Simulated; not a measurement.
# Timings for C2H4BFN: r²SCAN, CCSD(T) and more

C2H4BFN (SMILES N=CC=[BH-]F) has 9 atoms, and is taken here with a charge of −1 and with spin multiplicity 1. A run at the CCSD(T)/def2-SVPD level (135 basis functions) took 49 s, on 2 threads of an AMD EPYC (Zen 3).

Neighbour distances include: B–F 1.40 Å, C–N 1.31 Å, C–C 1.43 Å, B–C 1.47 Å. Single points, run with an electronic-structure code. Each run used 2 threads of an AMD EPYC (Zen 3).

| Method | Basis | Energy (hartree) | Correlation energy (hartree) | HOMO–LUMO gap (eV) | Wall time | Notes |
| --- | --- | --- | --- | --- | --- | --- |
| PBE0 | def2-TZVPD (224 functions) | −257.95610 | – | 4.51 | 17 s | also forces |
| MP2 | def2-TZVPPD (256 functions) | −257.69314 | −0.89954 | – | 15 s | 5 frozen orbitals |
| CCSD(T) | def2-SVPD (135 functions) | −257.30868 | −0.80776 | – | 49 s | 5 frozen orbitals |

No ratio to PBE0/def2-TZVPD is drawn for MP2/def2-TZVPPD or CCSD(T)/def2-SVPD, since the runs differ in settings.

Another geometry was used too. Neighbour distances include: B–F 1.39 Å, C–N 1.30 Å, C–C 1.40 Å, B–C 1.47 Å. Single point, computed with an electronic-structure code. Settings: def2-SVPD (135 functions); no search from other starts. r²SCAN-D4 took 4.2 s on 2 threads of an AMD EPYC (Zen 3). Result: energy −257.82356 hartree.

The CCSD(T)/def2-SVPD run was launched with `dft run input.yaml --threads 2 --pin off --max-ram 4350MiB --events-out events.jsonl --progress --plain --runs-dir runs`.

Times are wall-clock times, each measured once on a host shared with other jobs, which makes it rough. The times of the program are those of a development build of December 2026. Unless noted, its times include a search for a lower state from other starts. Results belong to these settings; their convergence is not shown here.
